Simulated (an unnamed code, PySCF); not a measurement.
# C3H4OS: results and run times by method

C3H4OS (SMILES O=CC=CS) has 9 atoms, and is taken here as neutral and with spin multiplicity 1. A run at the CCSD(T)/def2-SVP level (94 basis functions) finished in 12 s in the unnamed code, on 2 threads of an Intel Xeon at 2.5 GHz (Skylake/Cascade Lake).

Neighbour distances include: C–S 1.73 Å, C–O 1.22 Å, C–C 1.35 to 1.46 Å, S–H 1.36 Å. Single points, computed with the unnamed code. Each run used 2 threads of an Intel Xeon at 2.5 GHz (Skylake/Cascade Lake).

| Method | Basis | Energy (hartree) | Correlation energy (hartree) | Wall time | Notes |
| --- | --- | --- | --- | --- | --- |
| MP2 | def2-TZVPP (222 functions) | −589.26157 | −0.88419 | 12 s | 9 frozen orbitals |
| CCSD(T) | def2-SVP (94 functions) | −588.79158 | −0.77486 | 12 s | 9 frozen orbitals |

No cost ratio is given, since the runs differ in settings.

Another geometry was used too. Neighbour distances include: C–S 1.72 Å, C–O 1.22 Å, C–C 1.35 to 1.44 Å, S–H 1.36 Å. NMR calculation, computed with PySCF 2.14.0 (with in-house routines). Settings: pcSseg-1 (112 functions); density fitting; HSE06. Result: mean C shielding 27.5 ppm, mean H shielding 24.56 ppm, HOMO–LUMO gap 4.47 eV.

Another geometry was used too. Neighbour distances include: C–S 1.73 Å, C–O 1.21 Å, C–C 1.34 to 1.45 Å, S–H 1.33 Å. Single point, computed with the unnamed code. Settings: def2-SVP (94 functions); no search from other starts. r²SCAN-D4 took 2.9 s on 2 threads of an Intel Xeon at 2.5 GHz (Skylake/Cascade Lake). Result: energy −589.70288 hartree, HOMO–LUMO gap 3.36 eV.

The CCSD(T)/def2-SVP run was launched with `dft run input.yaml --threads 2 --pin off --max-ram 5220MiB --events-out events.jsonl --progress --plain --runs-dir runs`.

Each time is the wall time of a single run on a host shared with other jobs, which makes it rough. The unnamed code was a development build of December 2026, and later builds may differ in speed. Unless noted, its times include a search for a lower state from other starts. The results hold for the settings shown, and need not be converged.
